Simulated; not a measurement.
# What r²SCAN and CCSD(T) cost for Si3PH3

Si3PH3 (SMILES [Si]1#P=[SiH][SiH2]1) has 7 atoms, and is taken here as neutral and with spin multiplicity 1. A run at the CCSD(T)/def2-SVP level (87 basis functions) took 3.9 s, on 1 thread of an Arm Neoverse V2. Every run below took under a minute.

Neighbour distances: Si–P 2.18 to 2.19 Å, Si–Si 2.28 to 2.45 Å, Si–H 1.49 to 1.50 Å. Single points, run with an electronic-structure code. Each run used 1 thread of an Arm Neoverse V2.
- PBE0 (def2-TZVPD, 199 functions; also forces): 12 s; energy −1211.14139 hartree, HOMO–LUMO gap 3.57 eV, dipole 1.80 D
- MP2 (def2-TZVPP, 210 functions; 20 frozen orbitals): 7.5 s; energy −1209.75014 hartree, correlation energy −0.49605 hartree
- CCSD(T) (def2-SVP, 87 functions; 20 frozen orbitals): 3.9 s; energy −1209.29878 hartree, correlation energy −0.46860 hartree

No ratio to PBE0/def2-TZVPD is drawn for MP2/def2-TZVPP or CCSD(T)/def2-SVP, since the runs differ in settings.

Another geometry was used too. Neighbour distances: Si–P 2.14 to 2.23 Å, Si–Si 2.33 to 2.46 Å, Si–H 1.47 to 1.48 Å. Single point, run with an electronic-structure code. Settings: def2-SVP (87 functions); no search from other starts. r²SCAN-D4 took 2.4 s on 1 thread of an Arm Neoverse V2. Result: energy −1211.08251 hartree, HOMO–LUMO gap 1.41 eV.

The CCSD(T)/def2-SVP run was launched with `dft run input.yaml --threads 1 --pin off --max-ram 2610MiB --events-out events.jsonl --progress --plain --runs-dir runs`.

Each time is the wall time of a single run on a host shared with other jobs, which makes it rough. The program was a development build of December 2026, and later builds may differ in speed. Unless noted, its times include a search for a lower state from other starts. Results belong to these settings; their convergence is not shown here.
